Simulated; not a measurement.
# The cost of calculations on Ge2H4S2

Ge2H4S2 has 8 atoms, and is taken here with a charge of −1 and with spin multiplicity 2. A run at the PBE0-D4/def2-TZVPD level (236 basis functions) finished in 60 s, on 2 threads of an AMD EPYC 7R13 (Zen 3), building on an earlier run. Every run below took under five minutes.

Neighbour distances: Ge–Ge 2.97 Å, Ge–S 2.24 Å, Ge–H 1.54 Å. Single points, computed with an electronic-structure code. Settings: def2-TZVPD (236 functions); unrestricted; no search from other starts; started from an earlier run. Hardware for each run: 2 threads of an AMD EPYC 7R13 (Zen 3).
- PBE-D4: 20 s; energy −4951.95174 hartree
- r²SCAN-D4: 51 s; energy −4952.84491 hartree
- PBE0-D4: 60 s; energy −4952.12122 hartree

No ratio to PBE-D4 is drawn for r²SCAN-D4 or PBE0-D4, because of a start from an earlier run. The highest filled level lies above zero in at least one run, where the extra charge is then held only by the finite basis.

The PBE0-D4 run was launched with `dft run in.yaml --threads 2 --pin off --events-out ev --progress --plain --max-ram 32768MiB --backend cpu`.

Times are wall-clock times, each measured once on a host shared with other jobs, which makes it rough. The times of the program are those of a development build of December 2026. Results belong to these settings; their convergence is not shown here.
